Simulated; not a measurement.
Timings for C6H5NO: PBE, CCSD(T) and more

C6H5NO has 13 atoms, and is taken here with a charge of +1 and with spin multiplicity 2. A run at the CCSD(T)/def2-TZVPP level (318 basis functions) took 1.8 min, on one NVIDIA H100 GPU and 2 threads of an AMD EPYC 7R13 (Zen 3). Every run below took under five minutes.

Neighbour distances: N–O 1.20 Å, C–N 1.43 Å, C–C 1.38 to 1.39 Å, C–H 1.08 Å. Single points, computed with an electronic-structure code. Settings: unrestricted. Each run used one NVIDIA H100 GPU and 2 threads of an AMD EPYC 7R13 (Zen 3).

Method     Basis                       Energy (hartree)  Correlation energy (hartree)  Wall time  Notes
PBE-D4     def2-TZVPP (318 functions)  −360.96059        –                             15 s
r²SCAN-D4  def2-TZVPP (318 functions)  −361.18060        –                             20 s
B3LYP-D4   def2-TZVPP (318 functions)  −361.39062        –                             12 s
PBE0-D4    def2-TZVPP (318 functions)  −360.95826        –                             15 s
ωB97M-V    def2-TZVPP (318 functions)  −361.23427        –                             18 s
B2PLYP     def2-TZVPP (318 functions)  −361.07436        –                             24 s       8 frozen orbitals
MP2        def2-QZVPP (606 functions)  −360.57907        −1.36485                      81 s       8 frozen orbitals
CCSD(T)    def2-TZVPP (318 functions)  −360.60820        −1.40918                      1.8 min    8 frozen orbitals

No ratio to PBE-D4/def2-TZVPP is drawn for the higher levels, because of different settings or searches for a lower state. ⟨S²⟩ of the unrestricted determinant reaches 1.47, against 0.75 for a pure spin state. The T1 diagnostic reaches 0.048, so coupled cluster is less dependable here than usual.

The CCSD(T)/def2-TZVPP run was launched with:
    dft run in.yaml --threads 2 --pin off --events-out ev --progress --plain --max-ram 32768MiB --backend cuda --devices 0, --max-vram 18GiB

Each time is the wall time of a single run on a shared host, where other jobs can slow it. Other jobs may have used the GPU too. The times of the program are those of a development build of December 2026. Unless noted, its times include a search for a lower state from other starts. The results hold for the settings shown, and need not be converged.
